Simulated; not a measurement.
# CH5FSi3 at 2 levels of theory: results, times and hardware

CH5FSi3 (SMILES C[Si](F)=[Si]=[SiH2]) has 10 atoms, and is taken here as neutral and with spin multiplicity 1. A run at the r²SCAN-D4/def2-SVP level (107 basis functions) needed 2.2 s, on 2 threads of an Arm Neoverse V1. Every run below took under ten seconds.

Neighbour distances include: Si–Si 2.22 Å, Si–F 1.66 Å, Si–C 1.90 Å, Si–H 1.48 Å. Single points, computed with an electronic-structure code. Hardware for each run: 2 threads of an Arm Neoverse V1.
- r²SCAN-D4 (def2-SVP, 107 functions; no search from other starts): 2.2 s; energy −1008.87965 hartree
- HF (STO-3G, 42 functions): 0.20 s; energy −995.00602 hartree

No cost ratio is given, since the runs differ in settings.

The r²SCAN-D4/def2-SVP run was launched with `dft run input.yaml --threads 2 --pin off --max-ram 4350MiB --events-out events.jsonl --progress --plain --runs-dir runs`.

Times are wall-clock times, each measured once on a host shared with other jobs, which makes it rough. The times of the program are those of a development build of December 2026. Unless noted, its times include a search for a lower state from other starts. The results hold for the settings shown, and need not be converged.
